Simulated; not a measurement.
# Timings for CH3OSi: PBE, CCSD(T) and more

CH3OSi has 6 atoms, and is taken here with a charge of +1 and with spin multiplicity 1. A run at the CCSD(T)/def2-TZVPP level (146 basis functions) needed 31 s, on 2 threads of an AMD EPYC. Every run below took under a minute.

Neighbour distances include: Si–O 1.87 Å, Si–C 1.93 Å, C–O 1.35 Å, Si–H 1.47 Å. Single points, computed with an electronic-structure code. Settings: def2-TZVPP (146 functions). Each one ran with 2 threads of an AMD EPYC.
- PBE-D4: 2.9 s; energy −403.94994 hartree
- r²SCAN-D4: 4.7 s; energy −404.13541 hartree
- B3LYP-D4: 4.4 s; energy −404.25385 hartree
- PBE0-D4: 3.5 s; energy −403.97469 hartree, HOMO–LUMO gap 4.54 eV
- ωB97M-V: 13 s; energy −404.17100 hartree
- CCSD(T) (7 frozen orbitals): 31 s; energy −403.56783 hartree, correlation energy −0.52205 hartree

At the same numerical settings on the same kind of machine, r²SCAN-D4 took about 1.7 times as long as PBE-D4, ωB97M-V about 4.4 times and CCSD(T) about 11 times.

The CCSD(T) run was launched with `dft run in.yaml --threads 2 --pin off --events-out ev --progress --plain --max-ram 4352MiB`.

Times are wall-clock times, each measured once on a shared host, where other jobs can slow it. The times of the program are those of a development build of December 2026. Unless noted, its times include a search for a lower state from other starts. Results belong to these settings; their convergence is not shown here.
